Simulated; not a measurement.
What r²SCAN and CCSD(T) cost for C4H8Ge

C4H8Ge (SMILES C=CC=[CH][GeH3]) has 13 atoms, and is taken here as neutral and with spin multiplicity 1. A run at the CCSD(T)/def2-SVP level (128 basis functions) took 54 s, on 2 threads of an AMD EPYC (Zen 3).

Neighbour distances: Ge–C 1.94 Å, C–C 1.35 to 1.45 Å, Ge–H 1.53 to 1.54 Å, C–H 1.09 to 1.10 Å. Single points, run with an electronic-structure code. Hardware for each run: 2 threads of an AMD EPYC (Zen 3).

Method   Basis                       Energy (hartree)  Correlation energy (hartree)  Wall time  Notes
MP2      def2-TZVPP (284 functions)  −2232.41329       −0.91174                      25 s       13 frozen orbitals
CCSD(T)  def2-SVP (128 functions)    −2231.91671       −0.84987                      54 s       13 frozen orbitals

No cost ratio is given, since the runs differ in settings.

Another geometry was used too. Neighbour distances: Ge–C 1.94 Å, C–C 1.33 to 1.44 Å, Ge–H 1.49 to 1.50 Å, C–H 1.08 to 1.09 Å. Single point, run with an electronic-structure code. Settings: def2-SVP (128 functions); no search from other starts. r²SCAN-D4 took 1.9 s on 2 threads of an Intel Xeon at 2.7 GHz. Result: energy −2233.70246 hartree.

The CCSD(T)/def2-SVP run was launched with:
    dft run input.yaml --threads 2 --pin off --max-ram 5220MiB --events-out events.jsonl --progress --plain --runs-dir runs

Times are wall-clock times, each measured once on a host shared with other jobs, which makes it rough. The times of the program are those of a development build of December 2026. Unless noted, its times include a search for a lower state from other starts. Results belong to these settings; their convergence is not shown here.
